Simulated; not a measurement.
# AlBSiH: results and run times by method

AlBSiH has 4 atoms, and is taken here with a charge of +1 and with spin multiplicity 3, which need not be its ground state. A run at the CCSD(T)/cc-pVDZ level (55 basis functions) finished in 16 s, on 1 thread of an Arm Neoverse V2. Every run below took under a minute.

Neighbour distances: Al–Si 2.31 Å, Al–B 2.11 Å, Si–H 1.64 Å. Single points, run with an electronic-structure code. Each run used 1 thread of an Arm Neoverse V2.

| Method | Basis | Energy (hartree) | Correlation energy (hartree) | Wall time | Notes |
| --- | --- | --- | --- | --- | --- |
| LDA | cc-pVDZ (55 functions) | −554.35656 | – | 4.4 s | unrestricted |
| PBE | cc-pVDZ (55 functions) | −556.54424 | – | 12 s | unrestricted |
| r²SCAN | cc-pVDZ (55 functions) | −556.79146 | – | 30 s | unrestricted |
| HF | cc-pVDZ (55 functions) | −555.66711 | – | 4.0 s | unrestricted |
| B3LYP | cc-pVDZ (55 functions) | −556.90648 | – | 3.7 s | unrestricted |
| PBE0 | cc-pVDZ (55 functions) | −556.59075 | – | 4.7 s | unrestricted |
| ωB97M-V | cc-pVDZ (55 functions) | −556.81309 | – | 13 s | unrestricted |
| B2PLYP | cc-pVDZ (55 functions) | −556.58633 | – | 7.5 s | 11 frozen orbitals; unrestricted |
| MP2 | 6-31G* (55 functions) | −555.76573 | −0.14084 | 4.8 s | 11 frozen orbitals; restricted open-shell; also forces |
| RPA@PBE | cc-pVDZ (55 functions) | −556.00029 | −0.38513 | 14 s | 11 frozen orbitals; unrestricted |
| CCSD(T) | cc-pVDZ (55 functions) | −555.87403 | −0.21269 | 16 s | 11 frozen orbitals; restricted open-shell |

No ratio to PBE/cc-pVDZ is drawn for the higher levels, because of different settings or searches for a lower state. ⟨S²⟩ of the unrestricted determinant reaches 2.45, against 2.00 for a pure spin state. The T1 diagnostic reaches 0.067, so coupled cluster is less dependable here than usual.

The CCSD(T)/cc-pVDZ run was launched with `dft run in.yaml --threads 1 --pin off --events-out ev --progress --plain --max-ram 2393MiB`.

Times are wall-clock times, each measured once on a shared host, where other jobs can slow it. The program was a development build of December 2026, and later builds may differ in speed. Unless noted, its times include a search for a lower state from other starts. The results hold for the settings shown, and need not be converged.
